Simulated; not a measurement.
# CH4CdO at 3 levels of theory: results, times and hardware

CH4CdO has 7 atoms, and is taken here as neutral and with spin multiplicity 3, which need not be its ground state. A run at the PBE0-D4/def2-TZVP level (126 basis functions) needed 4.8 s, on 4 threads of an AMD EPYC 7R43 (Zen 3).

Neighbour distances: Cd–O 1.98 Å, Cd–C 2.08 Å, O–H 0.96 Å, C–H 1.09 Å. Single points, computed with an electronic-structure code. Settings: def2-TZVP (126 functions); unrestricted; no search from other starts; core potential. Each run used 4 threads of an AMD EPYC 7R43 (Zen 3).
- PBE-D4 (started from an earlier run): 1.9 s; energy −283.23885 hartree
- r²SCAN-D4 (started from an earlier run): 6.5 s; energy −283.36163 hartree
- PBE0-D4: 4.8 s; energy −283.22205 hartree

No ratio to PBE-D4 is drawn for r²SCAN-D4 or PBE0-D4, because of different settings or a start from an earlier run.

The PBE0-D4 run was launched with `dft run in.yaml --threads 4 --pin off --events-out ev --progress --plain --max-ram 3916MiB`.

Each time is the wall time of a single run on a host shared with other jobs, which makes it rough. The times of the program are those of a development build of December 2026. The results hold for the settings shown, and need not be converged.
